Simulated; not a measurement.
# Timings for Cd7H20S7: PBE, RPA@PBE and more

Cd7H20S7 has 34 atoms, and is taken here as neutral and with spin multiplicity 1. A run at the RPA@PBE/def2-SVP level (443 basis functions) took 10 s, on one NVIDIA H100 GPU and 2 threads of an AMD EPYC 7R13 (Zen 3), building on an earlier run. Every run below took under a minute.

Neighbour distances: Cd–Cd 3.15 to 3.45 Å, Cd–S 2.58 to 3.03 Å, Cd–H 1.68 to 1.94 Å, S–H 1.35 to 1.36 Å. No bond of normal length joins Cd7H18S6 and H2S, which come within 2.20 Å. Single points, run with an electronic-structure code. Settings: no search from other starts; core potential. Hardware for each run: one NVIDIA H100 GPU and 2 threads of an AMD EPYC 7R13 (Zen 3).
- PBE-D4 (def2-SVP, 443 functions; density fitting; started from an earlier run): 5.5 s; energy −3971.48714 hartree, HOMO–LUMO gap 4.12 eV
- r²SCAN-D4 (def2-TZVP, 659 functions; density fitting; started from an earlier run; also forces): 10 s; energy −3974.14731 hartree, HOMO–LUMO gap 4.59 eV, dipole 3.64 D
- PBE0-D4 (def2-SVP, 443 functions; density fitting; started from an earlier run): 9.5 s; energy −3971.69004 hartree, HOMO–LUMO gap 6.00 eV
- ωB97M-V (def2-mTZVPP, 520 functions; density fitting; also forces): 17 s; energy −3973.22513 hartree, dipole 3.78 D
- MP2 (def2-SVP, 443 functions; 35 frozen orbitals; started from an earlier run): 7.0 s; energy −3965.07152 hartree, correlation energy −3.76401 hartree
- RPA@PBE (def2-SVP, 443 functions; 35 frozen orbitals; started from an earlier run): 10 s; energy −3966.59190 hartree, correlation energy −5.53905 hartree

No ratio to PBE-D4/def2-SVP is drawn for the higher levels, because of different settings or a start from an earlier run.

The RPA@PBE/def2-SVP run was launched with `dft run in.yaml --threads 2 --pin off --events-out ev --progress --plain --max-ram 32768MiB --backend cuda --devices 0, --max-vram 18GiB`.

Times are wall-clock times, each measured once on a shared host, where other jobs can slow it. Other jobs may have used the GPU too. The program was a development build of December 2026, and later builds may differ in speed. Results belong to these settings; their convergence is not shown here.
